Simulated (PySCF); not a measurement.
# The cost of calculations on C4H7O3

C4H7O3 (SMILES CCO[CH]OC=O) has 14 atoms, and is taken here as neutral and with spin multiplicity 2. A run at the M06-2X/def2-TZVP level (259 basis functions) took 62 s in PySCF, on 1 thread of an Arm Neoverse V2.

Neighbour distances: C–O 1.21 to 1.42 Å, C–C 1.52 Å, C–H 1.08 to 1.10 Å. Single points, computed with PySCF 2.14.0 (with in-house routines). Settings: unrestricted; density fitting. Each run used 1 thread of an Arm Neoverse V2.
- M06 (def2-SVP, 133 functions): 10 s; energy −381.73011 hartree, dipole 2.37 D
- M06-2X (def2-TZVP, 259 functions): 62 s; energy −382.23159 hartree, dipole 2.25 D

No cost ratio is given, since the runs differ in settings.

Each time is the wall time of a single run on a shared host, where other jobs can slow it. Results belong to these settings; their convergence is not shown here.
